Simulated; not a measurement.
# What PBEsol and HSE06 cost for ScAl3N4

The system is a periodic cell of composition ScAl3N4. A run at the HSE06 level (96 atoms, 1×1×1 shifted k mesh) finished in 28 s, on one NVIDIA GB300 GPU and 8 threads of an Arm Neoverse V2.

Cell: 96 atoms, space group P1, edges of 9.672, 11.191 and 9.994 Å, angles of 90°, 11.27 Å³ per atom. Single point with forces, populations and analysis of states, computed with an electronic-structure code. Settings: plane waves to 420 eV with PAW; a 1×1×1 shifted k mesh; no spin polarisation; symmetry off. HSE06 took 28 s on one NVIDIA GB300 GPU and 8 threads of an Arm Neoverse V2. Result: gap 5.21 eV, largest force 0.182 eV/Å.

Starting cell: 96 atoms, space group P1, edges of 9.775, 11.287 and 9.702 Å, angles of 90°, 11.15 Å³ per atom. Relaxation of the atoms and part of the cell, run with an electronic-structure code. Further output: populations. Settings: plane waves to 420 eV with PAW; a 1×1×1 shifted k mesh; no spin polarisation; symmetry off. PBEsol took 11 s on one NVIDIA GB300 GPU and 8 threads of an Arm Neoverse V2. Result: relaxed volume 11.27 Å³/atom, gap 3.74 eV.

The HSE06 run was launched with `dft run in.yaml --threads 8 --pin off --max-ram 118750MiB --runs-dir r --events-out ev --progress --plain --backend cuda --devices 0,`.

Each time is the wall time of a single run on a shared host, where other jobs can slow it. Other jobs may have used the GPU too. The program was a development build of December 2026, and later builds may differ in speed. Gaps are read on the k mesh, which can miss the band edges. The results hold for the settings shown, and need not be converged.
